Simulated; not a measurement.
# CuGa31As32: results and run times by method

The system is a supercell of composition CuGa31As32 with a charge of −2 per cell. A run at the HSE06 level (64 atoms, 1×1×1 shifted k mesh) needed 68 s, on one NVIDIA GB300 GPU and 8 threads of an Arm Neoverse V2. Every run below took under five minutes.

Cell: 64 atoms, edges of 11.320 Å, angles of 90°, 22.67 Å³ per atom. Single points with forces, populations and analysis of states, computed with an electronic-structure code. Settings: a 1×1×1 shifted k mesh; no spin polarisation; symmetry off. Each run used one NVIDIA GB300 GPU and 8 threads of an Arm Neoverse V2.

| Method | Basis | Gap (eV) | Largest force (eV/Å) | Wall time |
| --- | --- | --- | --- | --- |
| r²SCAN | PAW, 500 eV | 1.35 | 0.195 | 8.8 s |
| HSE06 | PAW, 420 eV | – | 0.351 | 68 s |

No ratio is drawn from the two times, since the runs differ in settings. At one k point in this cell, the results of HSE06 may be off.

The HSE06 run was launched with `dft run in.yaml --threads 8 --pin off --max-ram 118750MiB --runs-dir r --events-out ev --progress --plain --backend cuda --devices 0,`.

Each time is the wall time of a single run on a host shared with other jobs, which makes it rough. Other jobs may have used the GPU too. The program was a development build of December 2026, and later builds may differ in speed. Gaps lie between the cell's highest filled and lowest empty level on the k mesh. Results belong to these settings; their convergence is not shown here.
